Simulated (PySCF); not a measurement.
How long does PBE0 take for CH6AsBS?

CH6AsBS (SMILES CSB[AsH2]) has 10 atoms, and is taken here as neutral and with spin multiplicity 1. An NMR calculation at the PBE0/def2-TZVPP level (236 basis functions) finished in 25 s in PySCF, on 1 thread of an Intel Xeon Platinum 8488C (Sapphire Rapids).

Neighbour distances include: B–As 2.01 Å, C–S 1.83 Å, B–S 1.75 Å, As–H 1.50 to 1.51 Å. NMR calculations with field gradients, run with PySCF 2.14.0 (with in-house routines). Settings: density fitting. Each one ran with 1 thread of an Intel Xeon Platinum 8488C (Sapphire Rapids).

Method  Basis                        Mean C shielding (ppm)  Mean H shielding (ppm)  HOMO–LUMO gap (eV)  Wall time  Notes
OPBE    aug-cc-pVDZ (163 functions)  174.1                   28.04                   4.19                33 s       also a triplet excitation
PBE0    def2-TZVPP (236 functions)   167.7                   28.03                   6.04                25 s       continuum solvent, benzene

No cost ratio is given, since the runs differ in settings.

Times are wall-clock times, each measured once on a host shared with other jobs, which makes it rough. Results belong to these settings; their convergence is not shown here.
